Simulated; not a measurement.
The cost of calculations on ZnInSi2H5

ZnInSi2H5 has 9 atoms, and is taken here as neutral and with spin multiplicity 3, which need not be its ground state. A run at the PBE0/def2-TZVPD level (238 basis functions) finished in 41 s, on 2 threads of an Intel Xeon 6975P-C (Granite Rapids). Every run below took under a minute.

Neighbour distances: Zn–In 3.09 Å, In–Si 2.86 Å, Si–Si 2.35 Å, Si–H 1.50 to 1.51 Å. Single point, run with an electronic-structure code. Settings: def2-TZVPD (238 functions); unrestricted; core potential. PBE0 took 41 s on 2 threads of an Intel Xeon 6975P-C (Granite Rapids). Result: energy −2550.98376 hartree.

Another geometry was used too. Neighbour distances: Zn–In 2.86 Å, In–Si 2.77 Å, Si–Si 2.33 Å, Si–H 1.46 to 1.53 Å. Single point, run with an electronic-structure code. Settings: def2-SVP (118 functions); unrestricted; no search from other starts; core potential. r²SCAN-D4 took 7.8 s on 2 threads of an Intel Xeon 6975P-C (Granite Rapids). Result: energy −2550.99802 hartree.

The PBE0/def2-TZVPD run was launched with:
    dft run input.yaml --threads 2 --pin off --max-ram 4350MiB --events-out events.jsonl --progress --plain --runs-dir runs

Times are wall-clock times, each measured once on a host shared with other jobs, which makes it rough. The times of the program are those of a development build of December 2026. Unless noted, its times include a search for a lower state from other starts. Results belong to these settings; their convergence is not shown here.
